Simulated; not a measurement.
# HfSi71N96 at 3 levels of theory: results, times and hardware

The system is a supercell of composition HfSi71N96. A run at the HSE06 level (168 atoms, 1×1×1 k mesh) took 9.5 min, on 8 threads of an Arm Neoverse V1, building on an earlier run.

Cell: 168 atoms, edges of 13.273, 13.273 and 11.705 Å, angles of 90°, 90° and 120°, 10.63 Å³ per atom. Single points with forces, computed with an electronic-structure code. Settings: no spin polarisation.

| Method | Basis | k mesh | Gap (eV) | Largest force (eV/Å) | Wall time | Hardware | Notes |
| --- | --- | --- | --- | --- | --- | --- | --- |
| PBE | PAW (an earlier set), 420 eV | 2×2×2 shifted | 3.91 | 0.045 | 20 s | 1 × NVIDIA H100 + 4 threads, AMD EPYC 7R13 (Zen 3) | started from an earlier run; also populations and analysis of states |
| r²SCAN | PAW (an earlier set), 500 eV | 1×1×1 | 4.36 | 0.134 | 4.0 s | 1 × NVIDIA H100 + 4 threads, AMD EPYC 7R13 (Zen 3) |  |
| HSE06 | PAW (an earlier set), 420 eV | 1×1×1 | 5.25 | 0.142 | 9.5 min | 8 threads, Arm Neoverse V1 | started from an earlier run; also populations and analysis of states |
| HSE06 | PAW (an earlier set), 420 eV | 1×1×1 | 5.25 | 0.142 | 19 s | 1 × NVIDIA H100 + 4 threads, AMD EPYC 7R13 (Zen 3) | started from an earlier run; also populations and analysis of states |

No ratio to PBE is drawn for r²SCAN, HSE06 (CPU) or HSE06 (GPU), since the runs differ in hardware or settings.

The HSE06 (CPU) run was launched with `dft run input.yaml --threads 8 --pin off --max-ram 19783MiB --backend cpu --events-out ev --progress --plain --runs-dir out`.

Each time is the wall time of a single run on a host shared with other jobs, which makes it rough. Other jobs may have used the GPU too. The times of the program are those of a development build of December 2026. Gaps lie between the cell's highest filled and lowest empty level on the k mesh. The results hold for the settings shown, and need not be converged.
